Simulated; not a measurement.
# The cost of calculations on Na31VF32

The system is a supercell of composition Na31VF32 with a charge of +1 per cell. A run at the r²SCAN level (64 atoms, 1×1×1 shifted k mesh) finished in 9.7 s, on one NVIDIA GB200 GPU and 8 threads of an Arm Neoverse V2. Every run below took under ten seconds.

Cell: 64 atoms, edges of 9.260 Å, angles of 90°, 12.41 Å³ per atom. Single point with forces, populations and analysis of states, run with an electronic-structure code. Settings: plane waves to 500 eV with PAW; a 1×1×1 shifted k mesh; spin-polarised; symmetry off; total moment held. r²SCAN took 9.7 s on one NVIDIA GB200 GPU and 8 threads of an Arm Neoverse V2. Result: gap 1.65 eV, largest force 0.136 eV/Å, net moment 1.00 μB.

Starting cell: 64 atoms, edges of 9.260 Å, angles of 90°, 12.41 Å³ per atom. Its atoms' positions may differ from those above. Relaxation of the atoms, run with an electronic-structure code. Further output: populations. Settings: plane waves to 420 eV with PAW; a 1×1×1 shifted k mesh; spin-polarised; symmetry off. PBEsol took 4.8 s on one NVIDIA GB200 GPU and 8 threads of an Arm Neoverse V2. Result: gap 1.56 eV, net moment 3.00 μB.

The r²SCAN run was launched with `dft run in.yaml --threads 8 --pin off --max-ram 118750MiB --runs-dir r --events-out ev --progress --plain --backend cuda --devices 0, --max-vram 170GiB`.

Times are wall-clock times, each measured once on a host shared with other jobs, which makes it rough. Other jobs may have used the GPU too. The times of the program are those of a development build of December 2026. With spin, its times can include a search for a lower state. Gaps lie between the cell's highest filled and lowest empty level on the k mesh. Results belong to these settings; their convergence is not shown here.
